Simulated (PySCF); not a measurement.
# How long does PBE0 take for C8H8ClP?

C8H8ClP (SMILES Clc1cc(C2CC2)ccp1) has 18 atoms, and is taken here as neutral and with spin multiplicity 1. An NMR calculation at the PBE0/pcSseg-1 level (224 basis functions) took 66 s in PySCF, on 1 thread of an Intel Xeon Platinum 8488C (Sapphire Rapids). Every run below took under five minutes.

Neighbour distances: C–Cl 1.74 Å, C–P 1.74 to 1.75 Å, C–C 1.39 to 1.51 Å, C–H 1.09 to 1.10 Å. NMR calculations, run with PySCF 2.14.0 (with in-house routines). Settings: pcSseg-1 (224 functions); density fitting. Each one ran with 1 thread of an Intel Xeon Platinum 8488C (Sapphire Rapids).
- PBE0 (continuum solvent, cyclohexane): 66 s; mean C shielding 80.9 ppm, mean H shielding 27.54 ppm, HOMO–LUMO gap 5.11 eV
- ωB97X-D: 82 s; mean C shielding 80.4 ppm, mean H shielding 27.75 ppm, HOMO–LUMO gap 8.41 eV

No cost ratio is given, since the runs differ in settings.

Times are wall-clock times, each measured once on a shared host, where other jobs can slow it. The results hold for the settings shown, and need not be converged.
